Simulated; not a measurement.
# What PBE and HSE06 cost for Hf8O15F

The system is a supercell of composition Hf8O15F with a charge of +1 per cell. A run at the HSE06 level (24 atoms, 1×1×1 shifted k mesh) needed 23 s, on 8 threads of an Intel Xeon Platinum 8259CL (Cascade Lake), building on an earlier run. Every run below took under a minute.

Cell: 24 atoms, edges of 7.192, 7.352 and 7.330 Å, angles of 58.7°, 60.8° and 60.5°, 11.41 Å³ per atom. Single points with forces, run with an electronic-structure code. Settings: a 1×1×1 shifted k mesh; no spin polarisation. Hardware for each run: 8 threads of an Intel Xeon Platinum 8259CL (Cascade Lake).

| Method | Basis | Gap (eV) | Largest force (eV/Å) | Wall time | Notes |
| --- | --- | --- | --- | --- | --- |
| PBE | PAW (an earlier set), 550 eV | 4.57 | 0.011 | 5.5 s |  |
| r²SCAN | PAW (an earlier set), 500 eV | 5.07 | 0.102 | 6.4 s |  |
| HSE06 | PAW (an earlier set), 420 eV | 6.26 | 0.174 | 23 s | started from an earlier run; also populations and analysis of states |

No ratio to PBE is drawn for r²SCAN or HSE06, since the runs differ in settings.

The HSE06 run was launched with `dft run input.yaml --threads 8 --pin off --max-ram 18841MiB --backend cpu --events-out ev --progress --plain --runs-dir out`.

Times are wall-clock times, each measured once on a host shared with other jobs, which makes it rough. The times of the program are those of a development build of December 2026. Gaps lie between the cell's highest filled and lowest empty level on the k mesh. The 1×1×1 mesh is coarse, and a denser one would cost more. Results belong to these settings; their convergence is not shown here.
